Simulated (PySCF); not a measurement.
# What PBE and PBE0 cost for C5H13AlO

C5H13AlO (SMILES [CH3][AlH2-][O+]1CCCC1) has 20 atoms, and is taken here as neutral and with spin multiplicity 1. An NMR calculation at the PBE0/pcSseg-1 level (191 basis functions) took 23 s in PySCF, on 1 thread of an Arm Neoverse V2. Every run below took under a minute.

Neighbour distances include: Al–O 1.89 Å, Al–C 2.00 Å, C–O 1.41 Å, C–C 1.53 to 1.54 Å. NMR calculations with field gradients, run with PySCF 2.14.0 (with in-house routines). Settings: density fitting. Hardware for each run: 1 thread of an Arm Neoverse V2.

| Method | Basis | Mean C shielding (ppm) | Mean H shielding (ppm) | HOMO–LUMO gap (eV) | Wall time |
| --- | --- | --- | --- | --- | --- |
| PBE | def2-SVPD (251 functions) | 155.7 | 29.16 | 5.17 | 48 s |
| PBE0 | pcSseg-1 (191 functions) | 150.3 | 29.26 | 7.61 | 23 s |

No cost ratio is given, since the runs differ in settings.

Times are wall-clock times, each measured once on a host shared with other jobs, which makes it rough. Results belong to these settings; their convergence is not shown here.
